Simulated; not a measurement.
# CH7OSi: results and run times by method

CH7OSi (SMILES C[SiH3].[OH-]) has 10 atoms, and is taken here with a charge of −1 and with spin multiplicity 1. A run at the CCSD(T)/def2-TZVPPD level (244 basis functions) took 24 s, on 4 threads of an Intel Xeon 6975P-C (Granite Rapids). Every run below took under a minute.

Neighbour distances: Si–C 1.92 Å, Si–H 1.53 to 1.63 Å, O–H 0.96 Å, C–H 1.10 Å. No bond of normal length joins HO and CH6Si, which come within 3.41 Å. Single points, run with an electronic-structure code. Settings: def2-TZVPPD (244 functions). Hardware for each run: 4 threads of an Intel Xeon 6975P-C (Granite Rapids).

| Method | Energy (hartree) | Correlation energy (hartree) | HOMO–LUMO gap (eV) | Wall time | Notes |
| --- | --- | --- | --- | --- | --- |
| PBE-D4 | −406.73874 | – | – | 1.4 s |  |
| r²SCAN-D4 | −406.92795 | – | – | 1.9 s |  |
| B3LYP-D4 | −407.06595 | – | – | 1.4 s |  |
| PBE0-D4 | −406.76087 | – | 2.87 | 1.2 s |  |
| ωB97M-V | −406.92865 | – | – | 3.1 s |  |
| CCSD(T) | −406.35094 | −0.67483 | – | 24 s | 7 frozen orbitals |

On like hardware and at like settings, r²SCAN-D4 took about 1.3 times as long as PBE-D4, ωB97M-V about 2.2 times and CCSD(T) about 17 times.

The CCSD(T) run was launched with `dft run in.yaml --threads 4 --pin off --events-out ev --progress --plain --max-ram 9574MiB`.

Times are wall-clock times, each measured once on a host shared with other jobs, which makes it rough. The times of the program are those of a development build of December 2026. Unless noted, its times include a search for a lower state from other starts. The results hold for the settings shown, and need not be converged.
